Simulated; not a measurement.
# The cost of calculations on Cs2F3

Cs2F3 has 5 atoms, and is taken here with a charge of +1 and with spin multiplicity 1. A run at the PBE0-D4/def2-TZVP level (151 basis functions) took 2.5 s, on 4 threads of an Arm Neoverse V1, building on an earlier run.

Neighbour distances: Cs–Cs 5.11 Å, Cs–F 2.57 to 3.62 Å, F–F 1.41 Å. Single points, computed with an electronic-structure code. Settings: def2-TZVP (151 functions); no search from other starts; core potential; started from an earlier run. Each run used 4 threads of an Arm Neoverse V1.

| Method | Energy (hartree) | HOMO–LUMO gap (eV) | Wall time |
| --- | --- | --- | --- |
| PBE-D4 | −339.50922 | 0.67 | 1.9 s |
| PBE0-D4 | −339.47846 | 4.10 | 2.5 s |

No ratio is drawn from the two times, because of a start from an earlier run.

The PBE0-D4 run was launched with `dft run in.yaml --threads 4 --pin off --events-out ev --progress --plain --max-ram 3916MiB`.

Times are wall-clock times, each measured once on a host shared with other jobs, which makes it rough. The program was a development build of December 2026, and later builds may differ in speed. Results belong to these settings; their convergence is not shown here.
